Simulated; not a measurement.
# How long does CCSD(T) take for C2H2BrFO?

C2H2BrFO (SMILES FC1(Br)CO1) has 7 atoms, and is taken here as neutral and with spin multiplicity 1. A run at the CCSD(T)/def2-TZVPP level (200 basis functions) took 1.9 min, on 4 threads of an Arm Neoverse V1. Every run below took under five minutes.

Neighbour distances include: C–Br 1.91 Å, C–F 1.34 Å, C–O 1.35 to 1.45 Å, C–C 1.45 Å. Single points, run with an electronic-structure code. Each one ran with 4 threads of an Arm Neoverse V1.

| Method | Basis | Energy (hartree) | Correlation energy (hartree) | HOMO–LUMO gap (eV) | Dipole (D) | Wall time | Notes |
| --- | --- | --- | --- | --- | --- | --- | --- |
| BLYP-D4 | def2-TZVPP (200 functions) | −2826.68376 | – | 5.65 | – | 1.5 s |  |
| revPBE-D4 | def2-TZVPP (200 functions) | −2826.41667 | – | 5.76 | – | 1.5 s |  |
| B97M-V | def2-TZVPP (200 functions) | −2826.17594 | – | 6.48 | – | 8.0 s |  |
| r²SCAN-D4 | def2-TZVPP (200 functions) | −2826.56131 | – | 6.27 | 2.19 | 3.9 s | also forces |
| HSE06-D4 | def2-TZVPP (200 functions) | −2826.13089 | – | 7.34 | – | 2.5 s |  |
| LC-ωPBE | def2-TZVPP (200 functions) | −2826.19104 | – | 13.32 | – | 2.1 s |  |
| PBE0-D4 | def2-TZVPP (200 functions) | −2826.13802 | – | 8.13 | – | 2.4 s |  |
| PBE-QIDH | def2-TZVPP (200 functions) | −2825.78611 | – | – | – | 4.4 s | 13 frozen orbitals |
| MP2 | def2-QZVPP (377 functions) | −2825.18532 | −1.46139 | – | – | 17 s | 13 frozen orbitals |
| RPA@PBE | def2-TZVPP (200 functions) | −2825.23285 | −1.63302 | – | – | 3.8 s | 13 frozen orbitals |
| CCSD(T) | def2-TZVPP (200 functions) | −2824.79785 | −1.13435 | – | – | 1.9 min | 13 frozen orbitals |

At the same numerical settings on the same kind of machine, PBE-QIDH/def2-TZVPP took about 2.9 times as long as BLYP-D4/def2-TZVPP, RPA@PBE/def2-TZVPP about 2.5 times and CCSD(T)/def2-TZVPP about 75 times. No ratio to BLYP-D4/def2-TZVPP is drawn for r²SCAN-D4/def2-TZVPP or MP2/def2-QZVPP, since the runs differ in settings.

The CCSD(T)/def2-TZVPP run was launched with `dft run in.yaml --threads 4 --pin off --events-out ev --progress --plain --max-ram 10444MiB`.

Times are wall-clock times, each measured once on a shared host, where other jobs can slow it. The program was a development build of December 2026, and later builds may differ in speed. Unless noted, its times include a search for a lower state from other starts. Results belong to these settings; their convergence is not shown here.
